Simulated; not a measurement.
# How long does CCSD(T) take for CH3LiNO?

CH3LiNO (SMILES NC=O.[Li+]) has 7 atoms, and is taken here with a charge of +1 and with spin multiplicity 1. A run at the CCSD(T)/def2-TZVPPD level (187 basis functions) needed 37 s, on 2 threads of an Arm Neoverse V1.

Neighbour distances: C–O 1.24 Å, C–N 1.31 Å, N–H 1.01 Å, C–H 1.10 Å. No bond of normal length joins Li and CH3NO, which come within 2.59 Å. Single points, run with an electronic-structure code. Settings: def2-TZVPPD (187 functions). Each run used 2 threads of an Arm Neoverse V1.

| Method | Energy (hartree) | Correlation energy (hartree) | HOMO–LUMO gap (eV) | Wall time | Notes |
| --- | --- | --- | --- | --- | --- |
| PBE-D4 | −177.09061 | – | – | 1.9 s |  |
| r²SCAN-D4 | −177.21159 | – | – | 3.5 s |  |
| B3LYP-D4 | −177.31808 | – | – | 2.7 s |  |
| PBE0-D4 | −177.09589 | – | 6.67 | 2.4 s |  |
| ωB97M-V | −177.23657 | – | – | 7.5 s |  |
| CCSD(T) | −176.97164 | −0.67323 | – | 37 s | 3 frozen orbitals |

On like hardware and at like settings, r²SCAN-D4 took about 1.8 times as long as PBE-D4, ωB97M-V about 3.9 times and CCSD(T) about 19 times.

The CCSD(T) run was launched with `dft run in.yaml --threads 2 --pin off --events-out ev --progress --plain --max-ram 5222MiB`.

Times are wall-clock times, each measured once on a shared host, where other jobs can slow it. The times of the program are those of a development build of December 2026. Unless noted, its times include a search for a lower state from other starts. The results hold for the settings shown, and need not be converged.
